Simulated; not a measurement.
MgCd4S3: results and run times by method

The system is a crystal of composition MgCd4S3. A run at the r²SCAN level (8 atoms, 12×12×2 k mesh) finished in 50 s, on 1 thread of an Intel Xeon Platinum 8259CL (Cascade Lake). Every run below took under a minute.

Cell: 8 atoms, space group P-3m1, edges of 3.845, 3.845 and 14.691 Å, angles of 90°, 90° and 120°, 23.51 Å³ per atom. Single points with forces and stress, run with an electronic-structure code. Settings: no spin polarisation. Each one ran with 1 thread of an Intel Xeon Platinum 8259CL (Cascade Lake).

Method  Basis        k mesh   Gap (eV)  Pressure (GPa)  Largest force (eV/Å)  Wall time
PBE     PAW, 420 eV  6×6×1    0.97      0.0             0.055                 6.0 s
r²SCAN  PAW, 500 eV  12×12×2  1.33      −1.5            0.052                 50 s

No ratio is drawn from the two times, since the runs differ in settings.

The r²SCAN run was launched with:
    dft run input.yaml --threads 1 --pin off --max-ram 2560MiB --backend cpu --events-out ev --progress --plain --runs-dir out

Times are wall-clock times, each measured once on a host shared with other jobs, which makes it rough. The program was a development build of December 2026, and later builds may differ in speed. Gaps are read on the k mesh, which can miss the band edges. The results hold for the settings shown, and need not be converged.
